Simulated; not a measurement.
# How long does CCSD(T) take for InBSiH4ClF?

InBSiH4ClF (SMILES F[B]([InH2])[SiH2]Cl) has 9 atoms, and is taken here as neutral and with spin multiplicity 1. A run at the CCSD(T)/def2-TZVPP level (252 basis functions) needed 4.0 min, on 4 threads of an Arm Neoverse V1. Every run below took under five minutes.

Neighbour distances include: In–B 2.29 Å, Si–Cl 2.10 Å, B–Si 2.05 Å, B–F 1.32 Å. Single points, computed with an electronic-structure code. Settings: core potential. Hardware for each run: 4 threads of an Arm Neoverse V1.

| Method | Basis | Energy (hartree) | Correlation energy (hartree) | HOMO–LUMO gap (eV) | Dipole (D) | Wall time | Notes |
| --- | --- | --- | --- | --- | --- | --- | --- |
| BLYP-D4 | def2-TZVPP (252 functions) | −1066.99001 | – | 2.51 | – | 3.2 s |  |
| revPBE-D4 | def2-TZVPP (252 functions) | −1066.93214 | – | 2.49 | – | 2.5 s |  |
| B97M-V | def2-TZVPP (252 functions) | −1066.83943 | – | 2.82 | – | 14 s |  |
| r²SCAN-D4 | def2-TZVPP (252 functions) | −1067.00716 | – | 2.85 | 1.80 | 6.5 s | also forces |
| HSE06-D4 | def2-TZVPP (252 functions) | −1066.62785 | – | 3.64 | – | 4.5 s |  |
| PBE0-D4 | def2-TZVPP (252 functions) | −1066.65007 | – | 4.41 | – | 4.2 s |  |
| ωB97X-V | def2-TZVPP (252 functions) | −1066.87772 | – | 8.78 | – | 11 s |  |
| B2PLYP | def2-TZVPP (252 functions) | −1066.50108 | – | – | – | 7.5 s | 16 frozen orbitals |
| MP2 | def2-QZVPP (456 functions) | −1065.44281 | −1.19289 | – | – | 23 s | 16 frozen orbitals |
| RPA@PBE | def2-TZVPP (252 functions) | −1065.66546 | −1.52280 | – | – | 7.5 s | 16 frozen orbitals |
| CCSD(T) | def2-TZVPP (252 functions) | −1065.24583 | −1.02440 | – | – | 4.0 min | 16 frozen orbitals |

On like hardware and at like settings, B2PLYP/def2-TZVPP took about 2.3 times as long as BLYP-D4/def2-TZVPP, RPA@PBE/def2-TZVPP about 2.3 times and CCSD(T)/def2-TZVPP about 75 times. No ratio to BLYP-D4/def2-TZVPP is drawn for r²SCAN-D4/def2-TZVPP or MP2/def2-QZVPP, since the runs differ in settings.

The CCSD(T)/def2-TZVPP run was launched with `dft run in.yaml --threads 4 --pin off --events-out ev --progress --plain --max-ram 10444MiB`.

Times are wall-clock times, each measured once on a shared host, where other jobs can slow it. The times of the program are those of a development build of December 2026. Unless noted, its times include a search for a lower state from other starts. Results belong to these settings; their convergence is not shown here.
